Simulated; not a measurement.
# The cost of calculations on In2BiAs

The system is a crystal of composition In2BiAs. A run at the HSE06 level (8 atoms, 4×4×4 k mesh) took 3.1 min, on one NVIDIA H100 GPU and 2 threads of an AMD EPYC 7R13 (Zen 3). Every run below took under five minutes.

Cell: 8 atoms, space group I-42d, edges of 7.845 Å, angles of 131.5°, 131.5° and 71°, 33.13 Å³ per atom. Single points with forces, stress and bands on a path, run with an electronic-structure code. Settings: no spin polarisation.

| Method | Basis | k mesh | Gap (eV) | Pressure (GPa) | Largest force (eV/Å) | Wall time | Hardware |
| --- | --- | --- | --- | --- | --- | --- | --- |
| PBE | PAW, 420 eV | 6×6×6 | 0.09 | 1.7 | 0.013 | 46 s | 2 threads, AMD EPYC 7R13 (Zen 3) |
| r²SCAN | PAW, 500 eV | 6×6×6 | 0.10 | 0.0 | 0.000 | 44 s | 2 threads, AMD EPYC 7R13 (Zen 3) |
| HSE06 | PAW, 420 eV | 4×4×4 | 0.12 | −0.1 | 0.035 | 3.1 min | 1 × NVIDIA H100 + 2 threads, AMD EPYC 7R13 (Zen 3) |

No ratio to PBE is drawn for r²SCAN or HSE06, since the runs differ in hardware or settings.

Starting cell: 8 atoms, space group I-42d, edges of 7.946 Å, angles of 131.5°, 131.5° and 71.1°, 34.48 Å³ per atom. Relaxation of cell and atoms, run with an electronic-structure code. Further output: fields on a grid. Settings: plane waves to 500 eV with PAW; a 6×6×6 k mesh; no spin polarisation. r²SCAN took 3.0 min on 2 threads of an AMD EPYC 7R13 (Zen 3). Result: relaxed volume 33.13 Å³/atom, gap 0.10 eV.

The r²SCAN (relaxation) run was launched with `dft run input.yaml --threads 2 --pin off --max-ram 29491MiB --backend cpu --events-out ev --progress --plain --runs-dir out`.

Each time is the wall time of a single run on a host shared with other jobs, which makes it rough. Other jobs may have used the GPU too. The times of the program are those of a development build of December 2026. Gaps are read on the k mesh, which can miss the band edges. Results belong to these settings; their convergence is not shown here.
